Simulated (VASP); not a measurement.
# Timings for LiH: PBE and r²SCAN

The system is a crystal of composition LiH. A run at the r²SCAN level (2 atoms, 12×12×10 k mesh) took 38 s in VASP, with 1 MPI rank on an Intel Xeon Platinum 8488C (Sapphire Rapids).

Cell: 2 atoms, space group P-6m2, edges of 2.756, 2.756 and 2.534 Å, angles of 90°, 90° and 120°, 8.34 Å³ per atom. Single points with forces and stress, computed with VASP 6.6.1. Settings: plane waves to 520 eV with PAW (H, Li_sv); a 12×12×10 k mesh; no spin polarisation. Each run used 1 MPI rank on an Intel Xeon Platinum 8488C (Sapphire Rapids).

| Method | Gap (eV) | Wall time |
| --- | --- | --- |
| PBE | 1.87 | 11 s |
| r²SCAN | 2.42 | 38 s |

With matching settings and hardware, r²SCAN took about 3.4 times as long as PBE. From PBE to r²SCAN the gap goes from 1.87 to 2.42 eV. The time of r²SCAN includes a first step with PBE, which took 6.3 s.

Each step of the r²SCAN run was launched with `mpirun -np 1 vasp_std > vasp.out`.

Each time is the wall time of a single run on a host shared with other jobs, which makes it rough. Gaps are read on the k mesh, which can miss the band edges. Results belong to these settings; their convergence is not shown here.
